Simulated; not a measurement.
# La2Se3 at 3 levels of theory: results, times and hardware

The system is a crystal of composition La2Se3. A run at the r²SCAN level (5 atoms, 6×6×4 k mesh) finished in 12 s, on 1 thread of an Intel Xeon 6975P-C (Granite Rapids), building on an earlier run. Every run below took under a minute.

Cell: 5 atoms, space group P-3m1, edges of 4.849, 4.849 and 7.481 Å, angles of 90°, 90° and 120°, 30.47 Å³ per atom. Single points, computed with an electronic-structure code. Settings: a 6×6×4 k mesh; no spin polarisation. Each one ran with 1 thread of an Intel Xeon 6975P-C (Granite Rapids).

| Method | Basis | Gap (eV) | Pressure (GPa) | Largest force (eV/Å) | Wall time | Notes |
| --- | --- | --- | --- | --- | --- | --- |
| LDA | PAW, 420 eV | 1.68 | −4.1 | 0.133 | 47 s | also forces, stress, bands on a path, DOS, Bader charges, populations and fields on a grid |
| PBE | PAW, 420 eV | 1.79 | – | – | 13 s | started from an earlier run; also bands on a path |
| r²SCAN | PAW, 500 eV | 2.16 | – | – | 12 s | started from an earlier run; also analysis of states |

No ratio to PBE is drawn for r²SCAN, since the runs differ in settings.

The r²SCAN run was launched with `dft run input.yaml --threads 1 --pin off --max-ram 2560MiB --backend cpu --events-out ev --progress --plain --runs-dir out`.

Each time is the wall time of a single run on a host shared with other jobs, which makes it rough. The program was a development build of December 2026, and later builds may differ in speed. Gaps are read on the k mesh, which can miss the band edges. The results hold for the settings shown, and need not be converged.
